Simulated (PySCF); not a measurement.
C5H16GaP at 2 levels of theory: results, times and hardware

C5H16GaP (SMILES CC(C)[P+](C)(C)[GaH3-]) has 23 atoms, and is taken here as neutral and with spin multiplicity 1. An NMR calculation at the B3LYP/pcSseg-1 level (230 basis functions) took 38 s in PySCF, on 1 thread of an Arm Neoverse V2. Every run below took under a minute.

Neighbour distances include: Ga–P 2.45 Å, C–P 1.83 to 1.85 Å, C–C 1.53 Å, Ga–H 1.58 to 1.59 Å. NMR calculations, computed with PySCF 2.14.0 (with in-house routines). Settings: pcSseg-1 (230 functions); density fitting. Hardware for each run: 1 thread of an Arm Neoverse V2.

Method  Mean C shielding (ppm)  Mean H shielding (ppm)  HOMO–LUMO gap (eV)  Wall time  Notes
B3LYP   159.9                   29.75                   7.62                38 s
PBE0    166.4                   29.62                   8.46                41 s       continuum solvent, tetrahydrofuran

No ratio is drawn from the two times, since the runs differ in settings.

Times are wall-clock times, each measured once on a shared host, where other jobs can slow it. Results belong to these settings; their convergence is not shown here.
